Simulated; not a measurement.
# Timings for C44H42: PBE, PBE0 and more

C44H42 has 86 atoms, and is taken here as neutral and with spin multiplicity 1. A run at the PBE0-D4/def2-SVP level (826 basis functions) took 10 s, on one NVIDIA H100 GPU and 4 threads of an AMD EPYC 7R13 (Zen 3), building on an earlier run.

Neighbour distances: C–C 1.53 to 1.56 Å, C–H 1.10 to 1.11 Å. Single points, run with an electronic-structure code. Settings: def2-SVP (826 functions); no search from other starts; density fitting; started from an earlier run. Hardware for each run: one NVIDIA H100 GPU and 4 threads of an AMD EPYC 7R13 (Zen 3).
- PBE-D4: 5.5 s; energy −1699.02205 hartree, HOMO–LUMO gap 5.45 eV
- r²SCAN-D4: 7.5 s; energy −1700.14865 hartree, HOMO–LUMO gap 6.06 eV
- PBE0-D4 (also forces): 10 s; energy −1699.30931 hartree, HOMO–LUMO gap 7.44 eV

No ratio to PBE-D4 is drawn for r²SCAN-D4 or PBE0-D4, because of different settings or a start from an earlier run.

The PBE0-D4 run was launched with `dft run in.yaml --threads 4 --pin off --events-out ev --progress --plain --max-ram 46080MiB --backend cuda --devices 0, --max-vram 37GiB`.

Times are wall-clock times, each measured once on a host shared with other jobs, which makes it rough. Other jobs may have used the GPU too. The times of the program are those of a development build of December 2026. The results hold for the settings shown, and need not be converged.
